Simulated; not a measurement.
# The cost of calculations on C4H7ClOS

C4H7ClOS (SMILES CSC(Cl)=CCO) has 14 atoms, and is taken here as neutral and with spin multiplicity 1. A run at the r²SCAN-D4/def2-SVP level (141 basis functions) took 1.9 s, on 4 threads of an Arm Neoverse V2. Every run below took under ten seconds.

Neighbour distances include: C–Cl 1.73 Å, C–S 1.77 to 1.82 Å, C–O 1.41 Å, C–C 1.33 to 1.50 Å. Single points, run with an electronic-structure code. Each run used 4 threads of an Arm Neoverse V2.
- r²SCAN-D4 (def2-SVP, 141 functions; no search from other starts): 1.9 s; energy −1089.58872 hartree
- HF (STO-3G, 50 functions): 0.18 s; energy −1075.24802 hartree

No cost ratio is given, since the runs differ in settings.

The r²SCAN-D4/def2-SVP run was launched with `dft run input.yaml --threads 4 --pin off --max-ram 7830MiB --events-out events.jsonl --progress --plain --runs-dir runs`.

Each time is the wall time of a single run on a host shared with other jobs, which makes it rough. The times of the program are those of a development build of December 2026. Unless noted, its times include a search for a lower state from other starts. The results hold for the settings shown, and need not be converged.
